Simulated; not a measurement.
# The cost of calculations on MnPd2

The system is a crystal of composition MnPd2. A run at the r²SCAN level (3 atoms, 20×20×20 k mesh) needed 6.1 min, on 4 threads of an Arm Neoverse V1. Every run below took under ten minutes.

Cell: 3 atoms, space group Immm, edges of 4.975 Å, angles of 146.3°, 137.6° and 55.2°, 15.24 Å³ per atom. Single points with forces, stress, bands on a path, DOS, Bader charges, populations and fields on a grid, run with an electronic-structure code. Settings: a 20×20×20 k mesh; spin-polarised. Hardware for each run: 4 threads of an Arm Neoverse V1.
- PBE (plane waves to 420 eV with PAW; started from an earlier run): 1.9 min; no gap, pressure 0.0 GPa, largest force 0.002 eV/Å, net moment 4.51 μB
- r²SCAN (plane waves to 500 eV with PAW): 6.1 min; no gap, pressure −1.8 GPa, largest force 0.041 eV/Å, net moment 4.68 μB

No cost ratio is given, since the runs differ in settings.

The r²SCAN run was launched with `dft run input.yaml --threads 4 --pin off --max-ram 8192MiB --backend cpu --events-out ev --progress --plain --runs-dir out`.

Times are wall-clock times, each measured once on a host shared with other jobs, which makes it rough. The times of the program are those of a development build of December 2026. With spin, its times can include a search for a lower state. Some runs may not have reached the lowest state. The results hold for the settings shown, and need not be converged.
